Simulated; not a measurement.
How long does CCSD(T) take for SiHTeO?

SiHTeO has 4 atoms, and is taken here with a charge of +1 and with spin multiplicity 1. A run at the CCSD(T)/def2-TZVPP level (137 basis functions) needed 23 s, on 2 threads of an Arm Neoverse V1. Every run below took under a minute.

Neighbour distances: Si–Te 2.67 Å, Te–O 2.04 Å, Si–O 1.61 Å, Te–H 1.67 Å. Single points, run with an electronic-structure code. Settings: def2-TZVPP (137 functions); core potential. Each one ran with 2 threads of an Arm Neoverse V1.

Method     Energy (hartree)  Correlation energy (hartree)  HOMO–LUMO gap (eV)  Wall time  Notes
PBE-D4     −632.88152        –                             –                   1.6 s
r²SCAN-D4  −633.14097        –                             –                   3.1 s
B3LYP-D4   −633.21669        –                             –                   2.0 s
PBE0-D4    −632.91080        –                             4.82                2.1 s
ωB97M-V    −633.04188        –                             –                   6.5 s
CCSD(T)    −631.94855        −0.79534                      –                   23 s       10 frozen orbitals

On like hardware and at like settings, r²SCAN-D4 took about 2.0 times as long as PBE-D4, ωB97M-V about 4.2 times and CCSD(T) about 15 times.

The CCSD(T) run was launched with:
    dft run in.yaml --threads 2 --pin off --events-out ev --progress --plain --max-ram 4352MiB

Times are wall-clock times, each measured once on a host shared with other jobs, which makes it rough. The program was a development build of December 2026, and later builds may differ in speed. Unless noted, its times include a search for a lower state from other starts. Results belong to these settings; their convergence is not shown here.
